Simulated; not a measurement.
The cost of calculations on CH4AlF

CH4AlF has 7 atoms, and is taken here as neutral and with spin multiplicity 1. A geometry optimisation at the r²SCAN-D4/def2-SVP level (66 basis functions) needed 35 s, on 2 threads of an Arm Neoverse V2. Every run below took under a minute.

Neighbour distances at the start: Al–C 1.99 Å, F–H 0.91 Å, C–H 1.11 Å. No bond of normal length joins CH3Al and HF, which come within 2.82 Å. Geometry optimisation, run with an electronic-structure code. Settings: def2-SVP (66 functions); unrestricted. r²SCAN-D4 took 35 s on 2 threads of an Arm Neoverse V2. Result: energy −382.45935 hartree, dipole 1.81 D.

Neighbour distances at the start: Al–C 2.00 Å, F–H 0.91 Å, C–H 1.10 Å. No bond of normal length joins CH3Al and HF, which come within 2.77 Å. Geometry optimisation, computed with an electronic-structure code. Settings: def2-SVP (66 functions). HF took 20 s on 1 thread of an Arm Neoverse V1. Result: energy −381.33194 hartree, dipole 1.89 D.

The r²SCAN-D4 run was launched with:
    dft run input.yaml --threads 2 --pin off --max-ram 3072MiB --backend cpu --events-out ev --progress --plain --runs-dir out

Times are wall-clock times, each measured once on a host shared with other jobs, which makes it rough. The times of the program are those of a development build of December 2026. Unless noted, its times include a search for a lower state from other starts. Results belong to these settings; their convergence is not shown here.
